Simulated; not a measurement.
# The cost of calculations on BSiH4OF

BSiH4OF has 8 atoms, and is taken here as neutral and with spin multiplicity 1. A run at the CCSD(T)/def2-TZVPP level (191 basis functions) finished in 61 s, on 2 threads of an Arm Neoverse V2. Every run below took under five minutes.

Neighbour distances include: Si–F 1.59 Å, Si–O 1.62 Å, B–Si 1.90 Å, O–H 0.96 Å. Single points, run with an electronic-structure code. Settings: def2-TZVPP (191 functions). Each one ran with 2 threads of an Arm Neoverse V2.
- PBE-D4: 2.0 s; energy −491.62601 hartree
- r²SCAN-D4: 4.0 s; energy −491.87084 hartree
- B3LYP-D4: 2.8 s; energy −492.02801 hartree
- PBE0-D4: 2.5 s; energy −491.65773 hartree, HOMO–LUMO gap 6.90 eV
- ωB97M-V: 8.5 s; energy −491.90523 hartree
- CCSD(T) (8 frozen orbitals): 61 s; energy −491.19500 hartree, correlation energy −0.78289 hartree

On like hardware and at like settings, r²SCAN-D4 took about 2.0 times as long as PBE-D4, ωB97M-V about 4.2 times and CCSD(T) about 30 times.

The CCSD(T) run was launched with `dft run in.yaml --threads 2 --pin off --events-out ev --progress --plain --max-ram 4352MiB`.

Times are wall-clock times, each measured once on a shared host, where other jobs can slow it. The times of the program are those of a development build of December 2026. Unless noted, its times include a search for a lower state from other starts. The results hold for the settings shown, and need not be converged.
